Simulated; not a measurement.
The cost of calculations on CH4SSn

CH4SSn has 7 atoms, and is taken here as neutral and with spin multiplicity 1. A run at the CCSD(T)/def2-TZVPP level (179 basis functions) took 36 s, on 2 threads of an Intel Xeon at 2.6 GHz.

Neighbour distances include: Sn–C 2.03 Å, C–S 1.70 Å, Sn–H 1.71 Å, S–H 1.35 Å. Single points, run with an electronic-structure code. Settings: def2-TZVPP (179 functions); core potential. Hardware for each run: 2 threads of an Intel Xeon at 2.6 GHz.

Method     Energy (hartree)  Correlation energy (hartree)  HOMO–LUMO gap (eV)  Wall time  Notes
PBE-D4     −652.72795        –                             –                   1.6 s
r²SCAN-D4  −652.97921        –                             –                   2.7 s
B3LYP-D4   −653.05339        –                             –                   2.1 s
PBE0-D4    −652.76653        –                             3.26                2.2 s
ωB97M-V    −652.84084        –                             –                   6.5 s
CCSD(T)    −651.74431        −0.74346                      –                   36 s       10 frozen orbitals

At the same numerical settings on the same kind of machine, r²SCAN-D4 took about 1.7 times as long as PBE-D4, ωB97M-V about 4.0 times and CCSD(T) about 22 times.

The CCSD(T) run was launched with:
    dft run in.yaml --threads 2 --pin off --events-out ev --progress --plain --max-ram 4352MiB

Times are wall-clock times, each measured once on a host shared with other jobs, which makes it rough. The times of the program are those of a development build of December 2026. Unless noted, its times include a search for a lower state from other starts. The results hold for the settings shown, and need not be converged.
